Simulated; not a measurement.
# C2HNaP2: results and run times by method

C2HNaP2 (SMILES [Na][P]=CC#P) has 6 atoms, and is taken here as neutral and with spin multiplicity 1. A run at the r²SCAN-D4/def2-SVP level (84 basis functions) needed 5.4 s, on 1 thread of an Intel Xeon at 2.5 GHz (Skylake/Cascade Lake). Every run below took under ten seconds.

Neighbour distances: Na–P 2.63 Å, C–P 1.57 to 1.70 Å, C–C 1.37 Å, C–H 1.09 Å. Single points, run with an electronic-structure code. Hardware for each run: 1 thread of an Intel Xeon at 2.5 GHz (Skylake/Cascade Lake).
- r²SCAN-D4 (def2-SVP, 84 functions; no search from other starts): 5.4 s; energy −921.28512 hartree
- HF (STO-3G, 38 functions): 0.78 s; energy −908.89579 hartree

No ratio is drawn from the two times, since the runs differ in settings.

The r²SCAN-D4/def2-SVP run was launched with `dft run input.yaml --threads 1 --pin off --max-ram 2610MiB --events-out events.jsonl --progress --plain --runs-dir runs`.

Each time is the wall time of a single run on a host shared with other jobs, which makes it rough. The times of the program are those of a development build of December 2026. Unless noted, its times include a search for a lower state from other starts. Results belong to these settings; their convergence is not shown here.
